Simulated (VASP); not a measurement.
The cost of calculations on Ru15Al16

The system is a supercell of composition Ru15Al16. A run at the r²SCAN level (31 atoms, 2×2×2 k mesh) finished in 81 min in VASP, with 1 MPI rank on an Intel Xeon.

Cell: 31 atoms, edges of 8.495 Å, angles of 60°, 13.98 Å³ per atom. Single points with forces and stress, run with VASP 6.6.1. Settings: plane waves to 520 eV with PAW (Al, Ru_pv); no spin polarisation.

Method  k mesh  Gap (eV)  Pressure (GPa)  Largest force (eV/Å)  Wall time  Hardware
PBE     4×4×4   none      −0.7            0.292                 18 min     1 × NVIDIA H100 + 1 MPI rank, AMD EPYC 7R13 (Zen 3)
r²SCAN  2×2×2   none      −5.1            0.095                 81 min     1 MPI rank, Intel Xeon

No ratio is drawn from the two times, since the runs differ in hardware and settings. The time of r²SCAN includes a first step with PBE, which took 27 min.

Each step of the r²SCAN run was launched with:
    mpirun -np 1 vasp_std > vasp.out

Times are wall-clock times, each measured once on a shared host, where other jobs can slow it. Other jobs may have used the GPU too. The 2×2×2 mesh is coarse, and a denser one would cost more. The results hold for the settings shown, and need not be converged.
